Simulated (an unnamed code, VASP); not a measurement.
# How long does r²SCAN take for MgSe2?

The system is a crystal of composition MgSe2. A relaxation of cell and atoms at the r²SCAN+rVV10 level (3 atoms, 6×6×6 k mesh) needed 5.3 min in VASP, with 1 MPI rank on an AMD EPYC (Zen 5).

Starting cell: 3 atoms, space group Fm-3m, edges of 4.556 Å, angles of 60°, 22.28 Å³ per atom. Relaxation of cell and atoms, run with VASP 6.6.1. Settings: plane waves to 660 eV with PAW (Mg, Se); a 6×6×6 k mesh; no spin polarisation. r²SCAN+rVV10 took 5.3 min with 1 MPI rank on an AMD EPYC (Zen 5). Result: relaxed volume 22.48 Å³/atom, no gap.

The time of r²SCAN+rVV10 includes a first relaxation with PBE, which took 25 s.

Starting cell: 6 atoms, space group P1, edges of 4.564, 9.156 and 4.567 Å, angles of 58.9°, 59.4° and 59.9°, 22.18 Å³ per atom. Relaxation of cell and atoms, run with the unnamed code. Settings: plane waves to 420 eV with PAW; a 6×6×6 k mesh; no spin polarisation; PBEsol. Result: relaxed volume 23.46 Å³/atom, gap 0.58 eV.

Each step of the r²SCAN+rVV10 run was launched with `mpirun -np 1 vasp_std > vasp.out`.

Each time is the wall time of a single run on a shared host, where other jobs can slow it. The unnamed code was a development build of December 2026. Gaps are read on the k mesh, which can miss the band edges. Results belong to these settings; their convergence is not shown here.
